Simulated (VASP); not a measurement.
# Li3H2: results and run times by method

The system is a crystal of composition Li3H2. A run at the r²SCAN level (10 atoms, 6×6×6 k mesh) took 22 min in VASP, with 1 MPI rank on an Intel Xeon.

Cell: 10 atoms, space group Cmc2_1, edges of 5.460, 5.460 and 4.825 Å, angles of 90°, 90° and 61.8°, 12.67 Å³ per atom. Single points with forces and stress, run with VASP 6.6.1. Settings: a 6×6×6 k mesh; no spin polarisation.

| Method | Basis | Gap (eV) | Pressure (GPa) | Largest force (eV/Å) | Wall time | Hardware | Notes |
| --- | --- | --- | --- | --- | --- | --- | --- |
| PBE | PAW (H, Li_sv), 520 eV | none | – | 0.005 | 2.4 min | 1 MPI rank, Intel Xeon Platinum 8259CL (Cascade Lake) |  |
| r²SCAN | PAW (H, Li_sv), 830 eV | none | 0.2 | 0.023 | 22 min | 1 MPI rank, Intel Xeon | also fields on a grid |

No ratio is drawn from the two times, since the runs differ in hardware and settings. The time of r²SCAN includes a first step with PBE, which took 3.8 min.

Each step of the r²SCAN run was launched with `mpirun -np 1 vasp_std > vasp.out`.

Each time is the wall time of a single run on a shared host, where other jobs can slow it. Results belong to these settings; their convergence is not shown here.
